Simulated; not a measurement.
# Timings for C2H4O3Zr: HF and r²SCAN

C2H4O3Zr has 10 atoms, and is taken here as neutral and with spin multiplicity 1. A run at the r²SCAN-D4/def2-SVP level (121 basis functions) needed 2.9 s, on 2 threads of an Arm Neoverse V2.

Neighbour distances include: Zr–O 1.89 to 1.90 Å, Zr–C 2.20 Å, C–C 1.21 Å, Zr–H 2.54 Å. Single points, computed with an electronic-structure code. Each run used 2 threads of an Arm Neoverse V2.
- r²SCAN-D4 (def2-SVP, 121 functions; no search from other starts; core potential): 2.9 s; energy −351.09799 hartree, HOMO–LUMO gap 5.12 eV
- HF (STO-3G, 56 functions): 0.52 s; energy −3802.03974 hartree

No ratio is drawn from the two times, since the runs differ in settings.

The r²SCAN-D4/def2-SVP run was launched with `dft run input.yaml --threads 2 --pin off --max-ram 5220MiB --events-out events.jsonl --progress --plain --runs-dir runs`.

Times are wall-clock times, each measured once on a shared host, where other jobs can slow it. The program was a development build of December 2026, and later builds may differ in speed. Unless noted, its times include a search for a lower state from other starts. The results hold for the settings shown, and need not be converged.
